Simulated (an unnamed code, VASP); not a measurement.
# MgBeTe2: results and run times by method

The system is a crystal of composition MgBeTe2. A run at the G₀W₀@PBE level (4 atoms, 4×4×2 k mesh) finished in 9.0 min in the unnamed code, on 2 threads of an Arm Neoverse N1.

Cell: 4 atoms, space group P-4m2, edges of 4.224, 4.224 and 6.258 Å, angles of 90°, 27.92 Å³ per atom. Single points, run with the unnamed code. Settings: no spin polarisation.

| Method | Basis | k mesh | Gap (eV) | Pressure (GPa) | Largest force (eV/Å) | Wall time | Hardware | Notes |
| --- | --- | --- | --- | --- | --- | --- | --- | --- |
| PBE | PAW, 420 eV | 6×6×4 | 2.24 | 0.5 | 0.107 | 11 s | 2 threads, Arm Neoverse V1 | also forces, stress and bands on a path |
| r²SCAN | PAW, 500 eV | 6×6×4 | 2.63 | 0.0 | 0.001 | 12 s | 2 threads, Arm Neoverse V1 | also forces, stress and bands on a path |
| HSE06 | PAW, 420 eV | 4×4×2 | 2.96 | −0.3 | 0.092 | 32 s | 4 threads, Arm Neoverse V1 | also forces, stress, bands on a path and fields on a grid |
| PBE0 | PAW, 420 eV | 4×4×4 | 3.63 | −0.3 | 0.085 | 96 s | 2 threads, Arm Neoverse V1 | also forces, stress and bands on a path |
| G₀W₀@HSE06 | PAW, 420 eV | 4×4×2 | 3.52 | – | – | 16 min | 2 threads, Arm Neoverse N1 | 420 empty bands; screening to 140 eV; contour deformation |
| G₀W₀@LDA | PAW, 420 eV | 4×4×2 | 3.10 | – | – | 9.0 min | 2 threads, Arm Neoverse N1 | 420 empty bands; screening to 140 eV; contour deformation |
| G₀W₀@PBE | PAW, 420 eV | 4×4×2 | 3.17 | – | – | 9.0 min | 2 threads, Arm Neoverse N1 | 420 empty bands; screening to 140 eV; plasmon pole |

No ratio to PBE is drawn for the higher levels, since the runs differ in hardware or settings. The 3.52 eV of G₀W₀@HSE06 is a quasiparticle gap; its starting point has 2.96 eV.

Starting cell: 4 atoms, space group P-4m2, edges of 4.236, 4.236 and 6.289 Å, angles of 90°, 28.22 Å³ per atom. Relaxation of cell and atoms, computed with the unnamed code. Settings: plane waves to 500 eV with PAW; a 6×6×4 k mesh; no spin polarisation. r²SCAN took 44 s on 2 threads of an Arm Neoverse V1. Result: relaxed volume 27.92 Å³/atom, gap 2.63 eV.

Another cell: 4 atoms, space group P-4m2, edges of 4.224, 4.224 and 6.189 Å, angles of 90°, 27.61 Å³ per atom. Single points with forces and stress, computed with VASP 6.6.1. Settings: plane waves to 520 eV with PAW (Be, Mg, Te); no spin polarisation.

| Method | k mesh | Gap (eV) | Pressure (GPa) | Largest force (eV/Å) |
| --- | --- | --- | --- | --- |
| PBE | 6×6×4 | 2.20 | 1.1 | 0.101 |
| r²SCAN | 6×6×4 | 2.59 | 0.6 | 0.016 |
| HSE06 | 4×4×4 | 2.92 | 0.1 | 0.086 |

The gap is 0.39 eV wider with r²SCAN than with PBE.

The G₀W₀@PBE run was launched with `dft run input.yaml --threads 2 --pin off --max-ram 3686MiB --backend cpu --events-out ev --progress --plain --runs-dir out`.

Each time is the wall time of a single run on a host shared with other jobs, which makes it rough. The times of the unnamed code are those of a development build of December 2026. Gaps are read on the k mesh, which can miss the band edges. Results belong to these settings; their convergence is not shown here.
